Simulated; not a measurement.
# The cost of calculations on CHGaO2

CHGaO2 (SMILES C1=[O+][Ga-2]=[O+]1) has 5 atoms, and is taken here as neutral and with spin multiplicity 1. A run at the CCSD(T)/def2-TZVPP level (155 basis functions) needed 1.7 min, on 1 thread of an Intel Xeon at 2.5 GHz (Skylake/Cascade Lake). Every run below took under five minutes.

Neighbour distances: Ga–O 2.19 Å, C–O 1.27 Å, C–H 1.12 Å. Single points, run with an electronic-structure code. Hardware for each run: 1 thread of an Intel Xeon at 2.5 GHz (Skylake/Cascade Lake).

| Method | Basis | Energy (hartree) | Correlation energy (hartree) | HOMO–LUMO gap (eV) | Dipole (D) | Wall time | Notes |
| --- | --- | --- | --- | --- | --- | --- | --- |
| PBE0 | def2-TZVPD (180 functions) | −2113.68526 | – | 5.44 | 0.58 | 14 s | also forces |
| CCSD(T) | def2-TZVPP (155 functions) | −2112.41320 | −0.85553 | – | – | 1.7 min | 12 frozen orbitals |

No cost ratio is given, since the runs differ in settings.

Another geometry was used too. Neighbour distances: Ga–O 2.20 Å, C–O 1.25 Å, C–H 1.11 Å. Single point, computed with an electronic-structure code. Settings: def2-SVP (79 functions); no search from other starts. r²SCAN-D4 took 3.3 s on 1 thread of an Intel Xeon at 2.5 GHz (Skylake/Cascade Lake). Result: energy −2113.56622 hartree.

The CCSD(T)/def2-TZVPP run was launched with `dft run input.yaml --threads 1 --pin off --max-ram 2610MiB --events-out events.jsonl --progress --plain --runs-dir runs`.

Each time is the wall time of a single run on a host shared with other jobs, which makes it rough. The times of the program are those of a development build of December 2026. Unless noted, its times include a search for a lower state from other starts. The results hold for the settings shown, and need not be converged.
